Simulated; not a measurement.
# How long does r²SCAN take for TaGe?

The system is a crystal of composition TaGe. A run at the r²SCAN level (8 atoms, 6×10×6 k mesh) finished in 51 s, on 1 thread of an Intel Xeon Gold 6455B (Sapphire Rapids). Every run below took under a minute.

Starting cell: 8 atoms, space group Pnma, edges of 6.850, 3.800 and 5.280 Å, angles of 90°, 17.18 Å³ per atom. Relaxation of cell and atoms, run with an electronic-structure code. Settings: plane waves to 420 eV with PAW; a 3×4×3 k mesh; no spin polarisation. PBE took 29 s on 1 thread of an Intel Xeon Gold 6455B (Sapphire Rapids). Result: relaxed volume 16.89 Å³/atom, no gap.

Another cell: 8 atoms, space group Pnma, edges of 6.289, 3.327 and 6.875 Å, angles of 90°, 17.98 Å³ per atom. Single point with forces and stress, run with an electronic-structure code. Settings: plane waves to 500 eV with PAW; a 6×10×6 k mesh; no spin polarisation. r²SCAN took 51 s on 1 thread of an Intel Xeon Gold 6455B (Sapphire Rapids). Result: no gap, pressure −2.8 GPa, largest force 0.118 eV/Å.

The r²SCAN run was launched with `dft run input.yaml --threads 1 --pin off --max-ram 2560MiB --backend cpu --events-out ev --progress --plain --runs-dir out`.

Each time is the wall time of a single run on a shared host, where other jobs can slow it. The times of the program are those of a development build of December 2026. The results hold for the settings shown, and need not be converged.
